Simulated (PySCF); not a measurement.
# SmH2OI3 at 2 levels of theory: results, times and hardware

SmH2OI3 has 7 atoms, and is taken here with a charge of −1 and with spin multiplicity 1. A run at the B3LYP level (133 basis functions) needed 15 s in PySCF, on 4 threads of an AMD EPYC (Zen 3), building on an earlier run. Every run below took under a minute.

Neighbour distances: Sm–I 3.15 to 3.20 Å, Sm–O 2.59 Å, O–H 0.98 Å. Single points with forces, run with PySCF 2.14.0. Settings: Sm lcecp-0-SVP with ECP52, I def2-SVP with ECP28, O def2-SVP, H def2-SVP (133 functions); density fitting; 6 f electrons in the core, outside the multiplicity; started from an earlier run. Hardware for each run: 4 threads of an AMD EPYC (Zen 3).

| Method | Energy (hartree) | HOMO–LUMO gap (eV) | Wall time |
| --- | --- | --- | --- |
| B3LYP | −998.98784 | 5.06 | 15 s |
| ωB97X | −998.82374 | 9.11 | 20 s |

No ratio is drawn from the two times, because of a start from an earlier run.

The B3LYP run was launched with `OMP_NUM_THREADS=4 python run.py`.

Times are wall-clock times, each measured once on a shared host, where other jobs can slow it. The results hold for the settings shown, and need not be converged.
